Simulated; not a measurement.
# The cost of calculations on CHOSSn

CHOSSn (SMILES [C][O][Sn][SH]) has 5 atoms, and is taken here as neutral and with spin multiplicity 2. A run at the r²SCAN-D4/def2-SVP level (77 basis functions) finished in 9.6 s, on 1 thread of an AMD EPYC (Zen 3). Every run below took under ten seconds.

Neighbour distances: Sn–S 2.46 Å, Sn–O 2.22 Å, C–O 1.17 Å, S–H 1.33 Å. Single points, run with an electronic-structure code. Settings: unrestricted. Each run used 1 thread of an AMD EPYC (Zen 3).
- r²SCAN-D4 (def2-SVP, 77 functions; no search from other starts; core potential): 9.6 s; energy −726.17383 hartree
- HF (STO-3G, 47 functions): 5.8 s; energy −6468.23407 hartree

No ratio is drawn from the two times, since the runs differ in settings.

The r²SCAN-D4/def2-SVP run was launched with `dft run input.yaml --threads 1 --pin off --max-ram 2610MiB --events-out events.jsonl --progress --plain --runs-dir runs`.

Times are wall-clock times, each measured once on a shared host, where other jobs can slow it. The program was a development build of December 2026, and later builds may differ in speed. Unless noted, its times include a search for a lower state from other starts. The results hold for the settings shown, and need not be converged.
